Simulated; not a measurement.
# Timings for In13P13H30: PBE, PBE0 and more

In13P13H30 has 56 atoms, and is taken here as neutral and with spin multiplicity 1. A run at the PBE0-D4/def2-TZVP level (1311 basis functions) took 13 s, on one NVIDIA H100 GPU and 11 threads of an AMD EPYC 7R13 (Zen 3), building on an earlier run.

Neighbour distances: In–P 2.52 to 2.65 Å, In–H 1.74 Å, P–H 1.43 to 1.44 Å. Single points, run with an electronic-structure code. Settings: def2-TZVP (1311 functions); no search from other starts; density fitting; core potential; started from an earlier run. Each run used one NVIDIA H100 GPU and 11 threads of an AMD EPYC 7R13 (Zen 3).

| Method | Energy (hartree) | HOMO–LUMO gap (eV) | Dipole (D) | Wall time | Notes |
| --- | --- | --- | --- | --- | --- |
| PBE-D4 | −6926.19689 | 3.22 | – | 12 s |  |
| r²SCAN-D4 | −6928.80156 | 3.62 | 8.27 | 14 s | also forces |
| PBE0-D4 | −6926.60771 | 4.86 | – | 13 s |  |

No ratio to PBE-D4 is drawn for r²SCAN-D4 or PBE0-D4, because of different settings or a start from an earlier run.

The PBE0-D4 run was launched with `dft run in.yaml --threads 11 --pin off --events-out ev --progress --plain --max-ram 174080MiB --backend cuda --devices 0, --max-vram 75GiB`.

Times are wall-clock times, each measured once on a shared host, where other jobs can slow it. The times of the program are those of a development build of December 2026. Results belong to these settings; their convergence is not shown here.
